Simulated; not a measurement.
# How long does CCSD(T) take for C2H6FNOSi?

C2H6FNOSi (SMILES COC(F)=N[SiH3]) has 12 atoms, and is taken here as neutral and with spin multiplicity 1. A run at the CCSD(T)/def2-TZVPP level (281 basis functions) needed 5.3 min, on 4 threads of an Arm Neoverse V2. Every run below took under ten minutes.

Neighbour distances include: Si–N 1.73 Å, C–F 1.34 Å, C–O 1.32 to 1.43 Å, C–N 1.24 Å. Single points, run with an electronic-structure code. Hardware for each run: 4 threads of an Arm Neoverse V2.

| Method | Basis | Energy (hartree) | Correlation energy (hartree) | HOMO–LUMO gap (eV) | Dipole (D) | Wall time | Notes |
| --- | --- | --- | --- | --- | --- | --- | --- |
| LDA | def2-TZVPP (281 functions) | −595.77082 | – | 5.57 | – | 1.4 s |  |
| revPBE-D4 | def2-TZVPP (281 functions) | −599.14631 | – | 5.72 | – | 2.3 s |  |
| B97M-V | def2-TZVPP (281 functions) | −599.13924 | – | 6.48 | – | 11 s |  |
| r²SCAN-D4 | def2-TZVPP (281 functions) | −599.10165 | – | 6.28 | 1.98 | 5.5 s | also forces |
| HSE06-D4 | def2-TZVPP (281 functions) | −598.80796 | – | 7.41 | – | 3.6 s |  |
| PBE0-D4 | def2-TZVPP (281 functions) | −598.82966 | – | 8.20 | – | 3.4 s |  |
| ωB97X-V | def2-TZVPP (281 functions) | −599.13570 | – | 12.90 | – | 8.5 s |  |
| B2PLYP | def2-TZVPP (281 functions) | −598.94482 | – | – | – | 6.5 s | 10 frozen orbitals |
| MP2 | def2-QZVPP (535 functions) | −598.30630 | −1.21660 | – | – | 26 s | 10 frozen orbitals |
| RPA@PBE | def2-TZVPP (281 functions) | −598.79822 | −1.81144 | – | – | 6.5 s | 10 frozen orbitals |
| CCSD(T) | def2-TZVPP (281 functions) | −598.27719 | −1.21051 | – | – | 5.3 min | 10 frozen orbitals |

At the same numerical settings on the same kind of machine, B2PLYP/def2-TZVPP took about 4.8 times as long as LDA/def2-TZVPP, RPA@PBE/def2-TZVPP about 4.8 times and CCSD(T)/def2-TZVPP about 240 times. No ratio to LDA/def2-TZVPP is drawn for r²SCAN-D4/def2-TZVPP or MP2/def2-QZVPP, since the runs differ in settings.

The CCSD(T)/def2-TZVPP run was launched with `dft run in.yaml --threads 4 --pin off --events-out ev --progress --plain --max-ram 10444MiB`.

Each time is the wall time of a single run on a shared host, where other jobs can slow it. The program was a development build of December 2026, and later builds may differ in speed. Unless noted, its times include a search for a lower state from other starts. The results hold for the settings shown, and need not be converged.
